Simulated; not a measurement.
What PBE and r²SCAN cost for GdTlO2

The system is a crystal of composition GdTlO2. A run at the r²SCAN level (4 atoms, 6×6×6 k mesh) took 15 s, on 4 threads of an Arm Neoverse V1. Every run below took under a minute.

Cell: 4 atoms, space group R-3m, edges of 6.682 Å, angles of 30.4°, 16.96 Å³ per atom. Single points with forces and stress, run with an electronic-structure code. Settings: spin-polarised.

Method  Basis        k mesh  Gap (eV)  Pressure (GPa)  Largest force (eV/Å)  Net moment (μB)  Wall time  Hardware                    Notes
PBE     PAW, 420 eV  9×9×9   1.92      1.9             1.672                 7.00             12 s       2 threads, Arm Neoverse V2
r²SCAN  PAW, 500 eV  6×6×6   2.12      −0.4            1.783                 7.00             15 s       4 threads, Arm Neoverse V1  also populations

No cost ratio is given, since the runs differ in hardware and settings. The forces show that the atoms are well away from equilibrium.

The r²SCAN run was launched with:
    dft run input.yaml --threads 4 --pin off --max-ram 6144MiB --backend cpu --events-out ev --progress --plain --runs-dir out

Each time is the wall time of a single run on a shared host, where other jobs can slow it. The times of the program are those of a development build of December 2026. With spin, its times can include a search for a lower state. Gaps are read on the k mesh, which can miss the band edges. Results belong to these settings; their convergence is not shown here.
